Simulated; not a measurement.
# B4H4: results and run times by method

B4H4 has 8 atoms, and is taken here with a charge of −1 and with spin multiplicity 2. A run at the PBE0-D4/def2-TZVPD level (184 basis functions) took 3.1 s, on 4 threads of an Arm Neoverse V1, building on an earlier run. Every run below took under a minute.

Neighbour distances: B–B 1.52 to 1.88 Å, B–H 1.19 to 1.22 Å. Single points, run with an electronic-structure code. Settings: def2-TZVPD (184 functions); unrestricted; no search from other starts; started from an earlier run. Each run used 4 threads of an Arm Neoverse V1.

| Method | Energy (hartree) | Wall time | Notes |
| --- | --- | --- | --- |
| BLYP-D4 | −101.72770 | 2.9 s |  |
| PBE-D4 | −101.61329 | 2.8 s | also forces |
| r²SCAN-D4 | −101.71294 | 4.8 s |  |
| PBE0-D4 | −101.63530 | 3.1 s |  |
| ωB97M-V | −101.71006 | 21 s |  |

No ratio to PBE-D4 is drawn for r²SCAN-D4, PBE0-D4 or ωB97M-V, since the runs differ in settings. The highest filled level lies above zero in at least one run, where the extra charge is then held only by the finite basis.

The PBE0-D4 run was launched with `dft run in.yaml --threads 4 --pin off --events-out ev --progress --plain --max-ram 3916MiB`.

Times are wall-clock times, each measured once on a shared host, where other jobs can slow it. The program was a development build of December 2026, and later builds may differ in speed. Results belong to these settings; their convergence is not shown here.
